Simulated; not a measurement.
# How long does r²SCAN take for ScMn2?

The system is a crystal of composition ScMn2. A relaxation of cell and atoms at the r²SCAN level (12 atoms, 12×12×6 k mesh) took 7.7 min, on 4 threads of an Intel Xeon Platinum 8488C (Sapphire Rapids).

Starting cell: 12 atoms, space group P6_3/mmc, edges of 4.895, 4.895 and 8.024 Å, angles of 90°, 90° and 120°, 13.88 Å³ per atom. Relaxations of cell and atoms, computed with an electronic-structure code. Settings: a 12×12×6 k mesh.
- PBE (plane waves to 420 eV with PAW; no spin polarisation): 8.1 min on 1 thread of an Arm Neoverse V1; relaxed volume 13.87 Å³/atom, no gap
- r²SCAN (plane waves to 500 eV with PAW; spin-polarised; also populations): 7.7 min on 4 threads of an Intel Xeon Platinum 8488C (Sapphire Rapids); relaxed volume 16.88 Å³/atom, no gap, net moment 9.60 μB

No ratio is drawn from the two times, since the runs differ in hardware and settings.

The r²SCAN run was launched with `dft run input.yaml --threads 4 --pin off --max-ram 8192MiB --backend cpu --events-out ev --progress --plain --runs-dir out`.

Times are wall-clock times, each measured once on a shared host, where other jobs can slow it. The program was a development build of December 2026, and later builds may differ in speed. With spin, its times can include a search for a lower state. Some runs may not have reached the lowest state. Results belong to these settings; their convergence is not shown here.
